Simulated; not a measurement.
# What r²SCAN and CCSD(T) cost for CH3BeFO

CH3BeFO (SMILES [F][Be-]1[CH2][OH+]1) has 7 atoms, and is taken here as neutral and with spin multiplicity 1. A run at the CCSD(T)/def2-TZVPP level (154 basis functions) needed 40 s, on 1 thread of an Arm Neoverse V2.

Neighbour distances include: C–O 1.56 Å, Be–F 1.40 Å, Be–O 1.68 Å, Be–C 1.68 Å. Single points, run with an electronic-structure code. Hardware for each run: 1 thread of an Arm Neoverse V2.
- PBE0 (def2-TZVPD, 166 functions; also forces): 3.9 s; energy −229.63045 hartree, HOMO–LUMO gap 7.04 eV, dipole 3.47 D
- CCSD(T) (def2-TZVPP, 154 functions; 3 frozen orbitals): 40 s; energy −229.49035 hartree, correlation energy −0.78161 hartree

No ratio is drawn from the two times, since the runs differ in settings.

Another geometry was used too. Neighbour distances include: C–O 1.47 Å, Be–F 1.40 Å, Be–O 1.58 Å, Be–C 1.70 Å. Single point, run with an electronic-structure code. Settings: def2-SVP (66 functions); no search from other starts. r²SCAN-D4 took 1.3 s on 1 thread of an Arm Neoverse V2. Result: energy −229.47850 hartree.

The CCSD(T)/def2-TZVPP run was launched with `dft run input.yaml --threads 1 --pin off --max-ram 2610MiB --events-out events.jsonl --progress --plain --runs-dir runs`.

Each time is the wall time of a single run on a shared host, where other jobs can slow it. The times of the program are those of a development build of December 2026. Unless noted, its times include a search for a lower state from other starts. The results hold for the settings shown, and need not be converged.
